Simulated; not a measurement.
What CAM-B3LYP and PBE-QIDH cost for C2H3F2NO

C2H3F2NO has 9 atoms, and is taken here with a charge of −1 and with spin multiplicity 2. A run at the PBE-QIDH/def2-mTZVP level (128 basis functions) took 14 s, on 4 threads of an Arm Neoverse V2. Every run below took under a minute.

Neighbour distances include: C–F 1.33 to 1.37 Å, C–O 1.32 Å, C–N 1.25 to 1.42 Å, O–H 0.97 Å. Single points, computed with an electronic-structure code. Settings: unrestricted. Each run used 4 threads of an Arm Neoverse V2.

Method            Basis                         Energy (hartree)  Wall time  Notes
CAM-B3LYP-D3(BJ)  x2c-TZVPPall (228 functions)  −407.92504        16 s
PBE-QIDH          def2-mTZVP (128 functions)    −407.16514        14 s       6 frozen orbitals; also forces

No ratio is drawn from the two times, since the runs differ in settings.

The PBE-QIDH/def2-mTZVP run was launched with:
    dft run in.yaml --threads 4 --pin off --events-out ev --progress --plain --max-ram 10444MiB

Times are wall-clock times, each measured once on a shared host, where other jobs can slow it. The program was a development build of December 2026, and later builds may differ in speed. Unless noted, its times include a search for a lower state from other starts. Results belong to these settings; their convergence is not shown here.
